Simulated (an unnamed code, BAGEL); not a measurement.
What HF and PBE-QIDH cost for Si2H3ClF

Si2H3ClF (SMILES F[Si]([SiH3])Cl) has 7 atoms, and is taken here as neutral and with spin multiplicity 4, which need not be its ground state. A run at the PBE-QIDH/pcseg-2 level (174 basis functions) finished in 15 s in the unnamed code, on 4 threads of an Arm Neoverse V2. Every run below took under a minute.

Neighbour distances: Si–Cl 2.06 Å, Si–Si 2.36 Å, Si–F 1.60 Å, Si–H 1.48 to 1.49 Å. Single point with forces, computed with the unnamed code. Settings: pcseg-2 (174 functions); unrestricted. PBE-QIDH (16 frozen orbitals) took 15 s on 4 threads of an Arm Neoverse V2. Result: energy −1139.96170 hartree.

Neighbour distances: Si–Cl 2.06 Å, Si–Si 2.36 Å, Si–F 1.60 Å, Si–H 1.48 to 1.49 Å. Single point, computed with BAGEL 1.2.2. Settings: 6-31G* (74 functions); restricted open-shell; density fitting with qzvpp-jkfit. HF took 7.2 s on 1 thread of an Arm Neoverse V1. Result: energy −1138.30840 hartree, dipole 3.33 D.

The PBE-QIDH/pcseg-2 run was launched with:
    dft run in.yaml --threads 4 --pin off --events-out ev --progress --plain --max-ram 10444MiB

Times are wall-clock times, each measured once on a shared host, where other jobs can slow it. The unnamed code was a development build of December 2026, and later builds may differ in speed. Unless noted, its times include a search for a lower state from other starts. The results hold for the settings shown, and need not be converged.
